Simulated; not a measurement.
C2H2NiO2 at 10 levels of theory: results, times and hardware

C2H2NiO2 has 7 atoms, and is taken here as neutral and with spin multiplicity 3, which need not be its ground state. A run at the RPA@PBE/def2-TZVP level (181 basis functions) needed 11 s, on 2 threads of an Intel Xeon Platinum 8375C (Ice Lake), building on an earlier run. Every run below took under a minute.

Neighbour distances: Ni–C 1.79 Å, C–O 1.16 Å, Ni–H 1.51 Å. Single points, run with an electronic-structure code. Settings: def2-TZVP (181 functions); unrestricted; no search from other starts; started from an earlier run. Each run used 2 threads of an Intel Xeon Platinum 8375C (Ice Lake).

Method     Energy (hartree)  Correlation energy (hartree)  Wall time  Notes
LDA        −1731.85807       –                             2.3 s
PBE-D4     −1735.79710       –                             5.5 s
B97M-V     −1735.88758       –                             15 s
r²SCAN-D4  −1736.13908       –                             10 s
HF         −1733.43609       –                             20 s
B3LYP-D4   −1736.29214       –                             10 s
HSE06-D4   −1735.72244       –                             12 s
PBE0-D4    −1735.73759       –                             12 s
B2PLYP     −1735.86243       –                             21 s       9 frozen orbitals
RPA@PBE    −1735.37863       −2.15001                      11 s       9 frozen orbitals

No ratio to PBE-D4 is drawn for the higher levels, because of a start from an earlier run.

The RPA@PBE run was launched with:
    dft run in.yaml --threads 2 --pin off --events-out ev --progress --plain --max-ram 4352MiB

Times are wall-clock times, each measured once on a shared host, where other jobs can slow it. The program was a development build of December 2026, and later builds may differ in speed. The results hold for the settings shown, and need not be converged.
